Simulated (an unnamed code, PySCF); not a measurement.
# What PBE and B3LYP cost for C3H8GeS

C3H8GeS (SMILES S[CH]1C[CH2][GeH2]1) has 13 atoms, and is taken here as neutral and with spin multiplicity 1. An NMR calculation at the B3LYP/pcSseg-1 level (156 basis functions) took 14 s in PySCF, on 1 thread of an Arm Neoverse V2.

Neighbour distances include: Ge–C 1.97 to 2.00 Å, C–S 1.81 Å, C–C 1.54 to 1.55 Å, Ge–H 1.54 Å. NMR calculations, computed with PySCF 2.14.0 (with in-house routines). Settings: pcSseg-1 (156 functions); density fitting.

| Method | Mean C shielding (ppm) | Mean H shielding (ppm) | HOMO–LUMO gap (eV) | Wall time | Hardware |
| --- | --- | --- | --- | --- | --- |
| LDA | 148.3 | 27.73 | 4.78 | 16 s | 1 thread, Arm Neoverse V2 |
| PBE | 147.9 | 28.24 | 4.90 | 19 s | 1 thread, Arm Neoverse V2 |
| B3LYP | 147.9 | 28.55 | 6.54 | 14 s | 1 thread, Arm Neoverse V2 |
| PBE0 | 155.4 | 28.42 | 7.01 | 15 s | 1 thread, Arm Neoverse V1 |

At the same numerical settings on the same kind of machine, B3LYP took about 0.72 times as long as PBE. A ratio under one can come from fewer iterations or a quieter host. No ratio to PBE is drawn for PBE0, since the runs differ in hardware.

Another geometry was used too. Neighbour distances include: Ge–C 1.99 to 2.01 Å, C–S 1.83 Å, C–C 1.54 Å, Ge–H 1.51 Å. Single point, run with the unnamed code. Settings: def2-SVP (132 functions); no search from other starts; r²SCAN-D4 on 4 threads of an Intel Xeon Platinum 8375C (Ice Lake). Result: energy −2593.71104 hartree.

The r²SCAN-D4/def2-SVP run was launched with `dft run input.yaml --threads 4 --pin off --max-ram 7830MiB --events-out events.jsonl --progress --plain --runs-dir runs`.

Each time is the wall time of a single run on a host shared with other jobs, which makes it rough. The unnamed code was a development build of December 2026. The results hold for the settings shown, and need not be converged.
